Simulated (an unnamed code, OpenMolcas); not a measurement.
# C5H11NO: PBE and B3LYP

C5H11NO has 18 atoms, and is taken here with a charge of −1 and with spin multiplicity 2. A run at the B3LYP/6-311G** level (192 basis functions) needed 3.0 min in OpenMolcas, on 1 thread of an Arm Neoverse V1.

Neighbour distances include: C–O 1.21 Å, C–N 1.35 Å, C–C 1.53 to 1.54 Å, N–H 1.00 to 1.01 Å. Single point with forces, computed with OpenMolcas 26.06. Settings: 6-311G** (192 functions); unrestricted; RICD fitting. B3LYP took 3.0 min on 1 thread of an Arm Neoverse V1. Result: energy −327.17076 hartree.

The highest filled level lies above zero in at least one run, where the extra charge is then held only by the finite basis.

Another geometry was used too. Neighbour distances include: C–O 1.21 Å, C–N 1.36 Å, C–C 1.52 to 1.53 Å, N–H 1.00 Å. Single point with forces, run with the unnamed code. Settings: aug-pcseg-2 (575 functions); unrestricted; scalar-relativistic; PBE-D3(BJ)-ATM on one NVIDIA H100 GPU and 2 threads of an AMD EPYC 7R13 (Zen 3). Result: energy −327.03708 hartree.

The B3LYP/6-311G** run was launched with `pymolcas job.inp > job.log`.

Times are wall-clock times, each measured once on a shared host, where other jobs can slow it. Results belong to these settings; their convergence is not shown here.
